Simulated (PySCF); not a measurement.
# What PBE0 and B3LYP cost for C2HFO4Si

C2HFO4Si (SMILES O=C1O[SiH](F)OC1=O) has 9 atoms, and is taken here as neutral and with spin multiplicity 1. A run at the B3LYP-D3(BJ)/def2-TZVP level (260 basis functions) finished in 44 s in PySCF, on 1 thread of an Intel Xeon at 2.5 GHz.

Neighbour distances include: Si–F 1.60 Å, Si–O 1.68 Å, C–O 1.18 to 1.36 Å, C–C 1.55 Å. NMR calculation, run with PySCF 2.14.0 (with in-house routines). Settings: pcSseg-1 (148 functions); density fitting. PBE0 took 30 s on 1 thread of an Intel Xeon at 2.5 GHz. Result: mean C shielding 31.2 ppm, mean H shielding 26.15 ppm, HOMO–LUMO gap 6.32 eV.

The geometry is the same as above. Single point, computed with PySCF 2.14.0 (with in-house routines). Settings: def2-TZVP (260 functions); density fitting. B3LYP-D3(BJ) took 44 s on 1 thread of an Intel Xeon at 2.5 GHz. Result: energy −767.45497 hartree, HOMO–LUMO gap 5.77 eV, dipole 4.23 D.

Each time is the wall time of a single run on a host shared with other jobs, which makes it rough. The results hold for the settings shown, and need not be converged.
